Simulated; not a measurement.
# BSi16C16 at 4 levels of theory: results, times and hardware

The system is a supercell of composition BSi16C16. A run at the HSE06 level (33 atoms, 1×1×1 shifted k mesh) took 15 s, on 8 threads of an Intel Xeon Platinum 8559C (Emerald Rapids).

Cell: 33 atoms, edges of 6.188, 6.188 and 10.129 Å, angles of 90°, 90° and 120°, 10.18 Å³ per atom. Single points with forces, run with an electronic-structure code. Settings: spin-polarised; total moment held. Each run used 8 threads of an Intel Xeon Platinum 8559C (Emerald Rapids).
- LDA (plane waves to 420 eV with PAW (an earlier set); 1×1×1 shifted mesh): 1.4 s; gap 0.38 eV, largest force 0.218 eV/Å, net moment 1.00 μB
- PBE (plane waves to 420 eV with PAW (an earlier set); 2×2×2 shifted mesh): 3.6 s; no gap, largest force 0.678 eV/Å, net moment 1.00 μB
- r²SCAN (plane waves to 500 eV with PAW (an earlier set); 1×1×1 shifted mesh): 3.8 s; gap 1.01 eV, largest force 0.250 eV/Å, net moment 1.00 μB
- HSE06 (plane waves to 420 eV with PAW (an earlier set); 1×1×1 shifted mesh): 15 s; largest force 0.231 eV/Å

No ratio to PBE is drawn for r²SCAN or HSE06, since the runs differ in settings. At one k point in this cell, the results of HSE06 may be off.

The HSE06 run was launched with `dft run input.yaml --threads 8 --pin off --max-ram 19783MiB --backend cpu --events-out ev --progress --plain --runs-dir out`.

Times are wall-clock times, each measured once on a host shared with other jobs, which makes it rough. The program was a development build of December 2026, and later builds may differ in speed. With spin, its times can include a search for a lower state. Gaps lie between the cell's highest filled and lowest empty level on the k mesh. The 1×1×1 and 2×2×2 meshes are coarse, and a denser one would cost more. The results hold for the settings shown, and need not be converged.
